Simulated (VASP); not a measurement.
# The cost of calculations on Mg5Cd3O8

The system is a periodic cell of composition Mg5Cd3O8. A run at the HSE06 level (64 atoms, 1×1×1 k mesh) finished in 10 min in VASP, on one NVIDIA H100 GPU and 4 MPI ranks on an AMD EPYC 7R13 (Zen 3).

Cell: 64 atoms, space group P1, edges of 8.862 Å, angles of 90°, 10.87 Å³ per atom. Single points with forces and stress, computed with VASP 6.6.1. Settings: no spin polarisation.
- PBEsol (plane waves to 600 eV with PAW (Cd, Mg, O); 1×1×1 shifted mesh; also fields on a grid): 7.3 min with 1 MPI rank on an Intel Xeon (Emerald Rapids); gap 3.43 eV, pressure 0.4 GPa, largest force 0.117 eV/Å
- r²SCAN (plane waves to 660 eV with PAW (Cd, Mg, O); 1×1×1 mesh): 18 min with 1 MPI rank on an Intel Xeon (Emerald Rapids); gap 1.63 eV, pressure 0.3 GPa, largest force 0.203 eV/Å
- HSE06 (plane waves to 520 eV with PAW (Cd, Mg, O); 1×1×1 mesh; PRECFOCK = Fast): 10 min on one NVIDIA H100 GPU and 4 MPI ranks on an AMD EPYC 7R13 (Zen 3); gap 2.52 eV, pressure 0.2 GPa, largest force 0.184 eV/Å

No ratio to PBEsol is drawn for r²SCAN or HSE06, since the runs differ in hardware or settings. The times of r²SCAN and HSE06 include a first step with PBE, which took 6.0 min and 3.1 min. A busy host probably lengthened the run of HSE06.

Each step of the HSE06 run was launched with `mpirun -np 4 vasp_gam > vasp.out`.

Each time is the wall time of a single run on a shared host, where other jobs can slow it. Other jobs may have used the GPU too. Gaps are read on the k mesh, which can miss the band edges. The 1×1×1 mesh is coarse, and a denser one would cost more. Results belong to these settings; their convergence is not shown here.
